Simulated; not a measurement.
# How long does PBE0 take for Ge19H28?

Ge19H28 has 47 atoms, and is taken here with a charge of +1 and with spin multiplicity 2. A run at the PBE0-D4/def2-TZVP level (1080 basis functions) needed 32 s, on one NVIDIA H100 GPU and 11 threads of an AMD EPYC 7R13 (Zen 3). Every run below took under a minute.

Neighbour distances: Ge–Ge 2.45 Å, Ge–H 1.56 Å. Single points, computed with an electronic-structure code. Settings: def2-TZVP (1080 functions); unrestricted; no search from other starts; density fitting. Hardware for each run: one NVIDIA H100 GPU and 11 threads of an AMD EPYC 7R13 (Zen 3).
- LDA (started from an earlier run): 13 s; energy −39419.93091 hartree
- PBE-D4 (started from an earlier run): 15 s; energy −39474.11574 hartree
- PBE0-D4: 32 s; energy −39475.16024 hartree

No ratio to PBE-D4 is drawn for PBE0-D4, since the runs differ in settings.

The PBE0-D4 run was launched with `dft run in.yaml --threads 11 --pin off --events-out ev --progress --plain --max-ram 110592MiB --backend cuda --devices 0, --max-vram 75GiB`.

Each time is the wall time of a single run on a shared host, where other jobs can slow it. The program was a development build of December 2026, and later builds may differ in speed. The results hold for the settings shown, and need not be converged.
